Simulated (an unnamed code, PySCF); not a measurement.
# C2H8B2: results and run times by method

C2H8B2 (SMILES BBCC) has 12 atoms, and is taken here as neutral and with spin multiplicity 1. A run at the CCSD(T)/def2-TZVPP level (236 basis functions) needed 3.2 min in the unnamed code, on 2 threads of an Intel Xeon Platinum 8375C (Ice Lake).

Neighbour distances include: C–C 1.52 Å, B–C 1.56 Å, B–B 1.64 Å, C–H 1.09 to 1.10 Å. Single points, computed with the unnamed code. Each run used 2 threads of an Intel Xeon Platinum 8375C (Ice Lake).

| Method | Basis | Energy (hartree) | Correlation energy (hartree) | HOMO–LUMO gap (eV) | Dipole (D) | Wall time | Notes |
| --- | --- | --- | --- | --- | --- | --- | --- |
| BLYP-D4 | def2-TZVPP (236 functions) | −130.64698 | – | 4.19 | – | 2.4 s |  |
| revPBE-D4 | def2-TZVPP (236 functions) | −130.69636 | – | 4.19 | – | 2.2 s |  |
| B97M-V | def2-TZVPP (236 functions) | −130.74350 | – | 4.72 | – | 8.5 s |  |
| r²SCAN-D4 | def2-TZVPP (236 functions) | −130.62534 | – | 4.75 | 0.79 | 4.4 s | also forces |
| CAM-B3LYP-D4 | def2-TZVPP (236 functions) | −130.63594 | – | 8.97 | – | 3.5 s |  |
| HSE06-D4 | def2-TZVPP (236 functions) | −130.53240 | – | 5.64 | – | 3.1 s |  |
| PBE0-D4 | def2-TZVPP (236 functions) | −130.54244 | – | 6.43 | – | 2.7 s |  |
| B2PLYP | def2-TZVPP (236 functions) | −130.57835 | – | – | – | 5.5 s | 4 frozen orbitals |
| MP2 | def2-QZVPP (468 functions) | −130.35517 | −0.58701 | – | – | 22 s | 4 frozen orbitals |
| RPA@PBE | def2-TZVPP (236 functions) | −130.72708 | −1.00336 | – | – | 4.9 s | 4 frozen orbitals |
| CCSD(T) | def2-TZVPP (236 functions) | −130.39148 | −0.62970 | – | – | 3.2 min | 4 frozen orbitals |

On like hardware and at like settings, B2PLYP/def2-TZVPP took about 2.3 times as long as BLYP-D4/def2-TZVPP, RPA@PBE/def2-TZVPP about 2.1 times and CCSD(T)/def2-TZVPP about 82 times. No ratio to BLYP-D4/def2-TZVPP is drawn for r²SCAN-D4/def2-TZVPP or MP2/def2-QZVPP, since the runs differ in settings.

Another geometry was used too. Neighbour distances include: C–C 1.52 Å, B–C 1.57 Å, B–B 1.65 Å, C–H 1.10 to 1.11 Å. NMR calculations, run with PySCF 2.14.0 (with in-house routines). Settings: pcSseg-2 (256 functions); density fitting. Each run used 1 thread of an Arm Neoverse V1.

| Method | Mean C shielding (ppm) | Mean H shielding (ppm) | HOMO–LUMO gap (eV) |
| --- | --- | --- | --- |
| PBE | 153.5 | 26.45 | 4.05 |
| B3LYP | 155.2 | 26.94 | 5.98 |

The CCSD(T)/def2-TZVPP run was launched with `dft run in.yaml --threads 2 --pin off --events-out ev --progress --plain --max-ram 4352MiB`.

Times are wall-clock times, each measured once on a host shared with other jobs, which makes it rough. The times of the unnamed code are those of a development build of December 2026. Unless noted, its times include a search for a lower state from other starts. Results belong to these settings; their convergence is not shown here.
